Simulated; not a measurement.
Na3BiO3: results and run times by method

The system is a crystal of composition Na3BiO3. A relaxation of cell and atoms at the r²SCAN+rVV10 level (7 atoms, 4×4×4 k mesh) needed 18 s, on 4 threads of an Arm Neoverse V1. Every run below took under five minutes.

Starting cell: 7 atoms, space group Pm-3m, edges of 5.316 Å, angles of 90°, 21.46 Å³ per atom. Relaxation of cell and atoms, run with an electronic-structure code. Settings: plane waves to 500 eV with PAW; a 4×4×4 k mesh; no spin polarisation. r²SCAN+rVV10 took 18 s on 4 threads of an Arm Neoverse V1. Result: relaxed volume 20.86 Å³/atom, no gap.

Starting cell: 7 atoms, space group P1, edges of 5.342, 5.291 and 5.290 Å, angles of 89°, 89.9° and 89.6°, 21.36 Å³ per atom. Relaxation of cell and atoms, run with an electronic-structure code. Settings: plane waves to 420 eV with PAW; a 4×4×4 k mesh; no spin polarisation. PBEsol took 3.5 min on 4 threads of an Arm Neoverse V1. Result: relaxed volume 16.40 Å³/atom, gap 1.91 eV.

The r²SCAN+rVV10 run was launched with:
    dft run input.yaml --threads 4 --pin off --max-ram 4608MiB --backend cpu --events-out ev --progress --plain --runs-dir out

Times are wall-clock times, each measured once on a host shared with other jobs, which makes it rough. The times of the program are those of a development build of December 2026. Gaps are read on the k mesh, which can miss the band edges. Results belong to these settings; their convergence is not shown here.
